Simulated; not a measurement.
# What HF and r²SCAN cost for InAlSbHO

InAlSbHO has 5 atoms, and is taken here as neutral and with spin multiplicity 1. A run at the r²SCAN-D4/def2-SVP level (89 basis functions) needed 3.3 s, on 1 thread of an Arm Neoverse V1. Every run below took under ten seconds.

Neighbour distances include: In–Sb 2.95 Å, Sb–O 2.32 Å, In–O 2.28 Å, Al–O 1.64 Å. Single points, computed with an electronic-structure code. Hardware for each run: 1 thread of an Arm Neoverse V1.

| Method | Basis | Energy (hartree) | HOMO–LUMO gap (eV) | Wall time | Notes |
| --- | --- | --- | --- | --- | --- |
| r²SCAN-D4 | def2-SVP (89 functions) | −748.65796 | 1.85 | 3.3 s | no search from other starts; core potential |
| HF | STO-3G (69 functions) | −12247.65056 | – | 2.0 s |  |

No cost ratio is given, since the runs differ in settings.

The r²SCAN-D4/def2-SVP run was launched with `dft run input.yaml --threads 1 --pin off --max-ram 2610MiB --events-out events.jsonl --progress --plain --runs-dir runs`.

Each time is the wall time of a single run on a host shared with other jobs, which makes it rough. The times of the program are those of a development build of December 2026. Unless noted, its times include a search for a lower state from other starts. The results hold for the settings shown, and need not be converged.
